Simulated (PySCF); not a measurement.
The cost of calculations on CH3OTa

CH3OTa has 6 atoms, and is taken here with a charge of +1 and with spin multiplicity 2. A run at the PBE0 level (75 basis functions) needed 5.6 s in PySCF, on 2 threads of an Arm Neoverse N1, building on an earlier run. Every run below took under ten seconds.

Neighbour distances: Ta–C 2.08 Å, C–O 1.14 Å, Ta–H 1.75 Å. Single points with forces, run with PySCF 2.14.0. Settings: Ta def2-SVP with ECP60, H def2-SVP, C def2-SVP, O def2-SVP (75 functions); unrestricted; density fitting; started from an earlier run. Each one ran with 2 threads of an Arm Neoverse N1.

Method  Energy (hartree)  Wall time
BP86    −171.76970        5.7 s
PBE     −171.56739        5.8 s
PBE0    −171.51489        5.6 s
TPSSh   −171.66588        9.2 s

No ratio to PBE is drawn for PBE0 or TPSSh, because of a start from an earlier run.

The PBE0 run was launched with:
    OMP_NUM_THREADS=2 python run.py

Times are wall-clock times, each measured once on a shared host, where other jobs can slow it. The results hold for the settings shown, and need not be converged.
